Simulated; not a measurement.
# What PBE and CCSD(T) cost for CH7B2FOSi

CH7B2FOSi (SMILES BOC(F)B[SiH3]) has 13 atoms, and is taken here as neutral and with spin multiplicity 1. A run at the CCSD(T)/def2-TZVPP level (295 basis functions) finished in 19 min, on 4 threads of an Arm Neoverse V1.

Neighbour distances include: B–Si 2.01 Å, C–F 1.39 Å, C–O 1.40 Å, B–O 1.35 Å. Single points, run with an electronic-structure code. Each run used 4 threads of an Arm Neoverse V1.

| Method | Basis | Energy (hartree) | Correlation energy (hartree) | HOMO–LUMO gap (eV) | Dipole (D) | Wall time | Notes |
| --- | --- | --- | --- | --- | --- | --- | --- |
| PBE-D4 | def2-TZVPP (295 functions) | −556.20358 | – | 3.52 | 1.40 | 3.3 s | also forces |
| r²SCAN-D4 | def2-TZVPP (295 functions) | −556.50350 | – | 4.10 | 1.50 | 7.0 s | also forces |
| PBE0-D4 | def2-TZVPP (295 functions) | −556.25267 | – | 5.84 | – | 4.2 s |  |
| ωB97M-V | def2-TZVPP (295 functions) | −556.54627 | – | 10.06 | 1.60 | 16 s | also forces |
| ωB97X-V | def2-TZVPP (295 functions) | −556.54679 | – | 10.49 | – | 11 s |  |
| B2PLYP | def2-TZVPP (295 functions) | −556.35561 | – | – | – | 8.5 s | 10 frozen orbitals |
| MP2 | def2-QZVPP (565 functions) | −555.72036 | −1.04407 | – | – | 38 s | 10 frozen orbitals |
| CCSD(T) | def2-TZVPP (295 functions) | −555.71751 | −1.06221 | – | – | 19 min | 10 frozen orbitals |

On like hardware and at like settings, r²SCAN-D4/def2-TZVPP took about 2.1 times as long as PBE-D4/def2-TZVPP, and ωB97M-V/def2-TZVPP about 4.8 times. No ratio to PBE-D4/def2-TZVPP is drawn for the other higher levels, since the runs differ in settings.

The CCSD(T)/def2-TZVPP run was launched with `dft run in.yaml --threads 4 --pin off --events-out ev --progress --plain --max-ram 10444MiB`.

Each time is the wall time of a single run on a host shared with other jobs, which makes it rough. The program was a development build of December 2026, and later builds may differ in speed. Unless noted, its times include a search for a lower state from other starts. The results hold for the settings shown, and need not be converged.
